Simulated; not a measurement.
# Timings for C4H7BrO: HF and r²SCAN

C4H7BrO (SMILES CC(Br)=CCO) has 13 atoms, and is taken here as neutral and with spin multiplicity 1. A run at the r²SCAN-D4/def2-SVP level (137 basis functions) took 1.9 s, on 4 threads of an Arm Neoverse V1. Every run below took under ten seconds.

Neighbour distances include: C–Br 1.92 Å, C–O 1.41 Å, C–C 1.32 to 1.50 Å, O–H 0.96 Å. Single points, computed with an electronic-structure code. Each run used 4 threads of an Arm Neoverse V1.

| Method | Basis | Energy (hartree) | Wall time | Notes |
| --- | --- | --- | --- | --- |
| r²SCAN-D4 | def2-SVP (137 functions) | −2805.36409 | 1.9 s | no search from other starts |
| HF | STO-3G (50 functions) | −2772.16222 | 0.20 s |  |

No cost ratio is given, since the runs differ in settings.

The r²SCAN-D4/def2-SVP run was launched with `dft run input.yaml --threads 4 --pin off --max-ram 7830MiB --events-out events.jsonl --progress --plain --runs-dir runs`.

Times are wall-clock times, each measured once on a shared host, where other jobs can slow it. The program was a development build of December 2026, and later builds may differ in speed. Unless noted, its times include a search for a lower state from other starts. The results hold for the settings shown, and need not be converged.
